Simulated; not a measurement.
# What PBE and RPA@PBE cost for AgBr2

AgBr2 has 3 atoms, and is taken here with a charge of −1 and with spin multiplicity 5, which need not be its ground state. A run at the RPA@PBE/def2-TZVPD level (154 basis functions) took 54 s, on 4 threads of an Arm Neoverse V1, building on an earlier run. Every run below took under five minutes.

Neighbour distances: Ag–Br 2.88 to 2.90 Å. Single points, run with an electronic-structure code. Settings: unrestricted; no search from other starts. Each run used 4 threads of an Arm Neoverse V1.

| Method | Basis | Energy (hartree) | Correlation energy (hartree) | Wall time | Notes |
| --- | --- | --- | --- | --- | --- |
| PBE-D4 | def2-TZVPD (154 functions) | −5294.42553 | – | 48 s | core potential; started from an earlier run |
| revPBE-D4 | def2-TZVPD (154 functions) | −5294.80614 | – | 46 s | core potential; started from an earlier run |
| r²SCAN-D4 | def2-TZVPD (154 functions) | −5295.19459 | – | 89 s | core potential; started from an earlier run |
| HF | STO-3G (63 functions) | −10235.77714 | – | 16 s |  |
| CAM-B3LYP-D4 | def2-TZVPD (154 functions) | −5295.38037 | – | 1.9 min | core potential; started from an earlier run |
| HSE06-D4 | def2-TZVPD (154 functions) | −5294.57287 | – | 93 s | core potential; started from an earlier run |
| PBE0-D4 | def2-TZVPD (154 functions) | −5294.56385 | – | 3.6 min | core potential; started from an earlier run |
| PBE-QIDH | def2-TZVPD (154 functions) | −5293.80563 | – | 95 s | 18 frozen orbitals; core potential; started from an earlier run |
| MP2 | def2-TZVPD (154 functions) | −5291.81941 | −0.97503 | 1.7 min | 18 frozen orbitals; core potential; started from an earlier run |
| RPA@PBE | def2-TZVPD (154 functions) | −5292.22282 | −1.54424 | 54 s | 18 frozen orbitals; core potential; started from an earlier run |

No ratio to PBE-D4/def2-TZVPD is drawn for the higher levels, because of a start from an earlier run. The highest filled level lies above zero in at least one run, where the extra charge is then held only by the finite basis.

The RPA@PBE/def2-TZVPD run was launched with `dft run in.yaml --threads 4 --pin off --events-out ev --progress --plain --max-ram 3916MiB`.

Each time is the wall time of a single run on a shared host, where other jobs can slow it. The program was a development build of December 2026, and later builds may differ in speed. The results hold for the settings shown, and need not be converged.
